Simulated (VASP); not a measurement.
# Timings for Ti2Ga: PBE, r²SCAN and more

The system is a crystal of composition Ti2Ga. A relaxation of cell and atoms at the r²SCAN level (6 atoms, 12×12×8 k mesh) needed 76 min in VASP, with 1 MPI rank on an AMD EPYC (Zen 5).

Starting cell: 6 atoms, space group P6_3/mmc, edges of 4.510, 4.510 and 5.500 Å, angles of 90°, 90° and 120°, 16.15 Å³ per atom. Relaxations of cell and atoms, run with VASP 6.6.1. Settings: no spin polarisation.

| Method | Basis | k mesh | Relaxed volume (Å³/atom) | Gap (eV) | Wall time | Hardware |
| --- | --- | --- | --- | --- | --- | --- |
| PBE | PAW (Ga_d, Ti_sv), 520 eV | 8×8×6 | 16.21 | none | 6.2 min | 1 MPI rank, Intel Xeon Platinum 8488C (Sapphire Rapids) |
| PBEsol | PAW (Ga_d, Ti_sv), 500 eV | 9×9×8 | 15.57 | none | 11 min | 1 MPI rank, Intel Xeon |
| r²SCAN | PAW (Ga_d, Ti_sv), 600 eV | 12×12×8 | 16.00 | none | 76 min | 1 MPI rank, AMD EPYC (Zen 5) |

No ratio to PBE is drawn for r²SCAN, since the runs differ in hardware and settings. The time of r²SCAN includes a first step with PBE, which took 5.0 min. A busy host probably lengthened the run of PBE.

Each step of the r²SCAN run was launched with `mpirun -np 1 vasp_std > vasp.out`.

Times are wall-clock times, each measured once on a shared host, where other jobs can slow it. The results hold for the settings shown, and need not be converged.
